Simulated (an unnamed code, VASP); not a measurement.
# Ta2PtN4: PBEsol and r²SCAN

The system is a crystal of composition Ta2PtN4. A relaxation of cell and atoms at the r²SCAN+rVV10 level (7 atoms, 6×6×8 k mesh) finished in 95 s in the unnamed code, on 4 threads of an Intel Xeon at 2.5 GHz (Skylake/Cascade Lake).

Starting cell: 7 atoms, space group Cmmm, edges of 5.144, 5.144 and 3.154 Å, angles of 90°, 90° and 108°, 11.34 Å³ per atom. Relaxation of cell and atoms, run with the unnamed code. Settings: plane waves to 500 eV with PAW; a 6×6×8 k mesh; no spin polarisation. r²SCAN+rVV10 took 95 s on 4 threads of an Intel Xeon at 2.5 GHz (Skylake/Cascade Lake). Result: relaxed volume 11.40 Å³/atom, no gap.

The cell is the same as at the start above. Single point with forces and stress, run with VASP 6.6.1. Settings: plane waves to 600 eV with PAW (N, Pt, Ta_pv); a 4×4×8 k mesh; no spin polarisation; PBEsol. Result: no gap, pressure 0.5 GPa, largest force 0.017 eV/Å.

The r²SCAN+rVV10 run was launched with `dft run input.yaml --threads 4 --pin off --max-ram 4608MiB --backend cpu --events-out ev --progress --plain --runs-dir out`.

Times are wall-clock times, each measured once on a shared host, where other jobs can slow it. The unnamed code was a development build of December 2026, and later builds may differ in speed. Results belong to these settings; their convergence is not shown here.
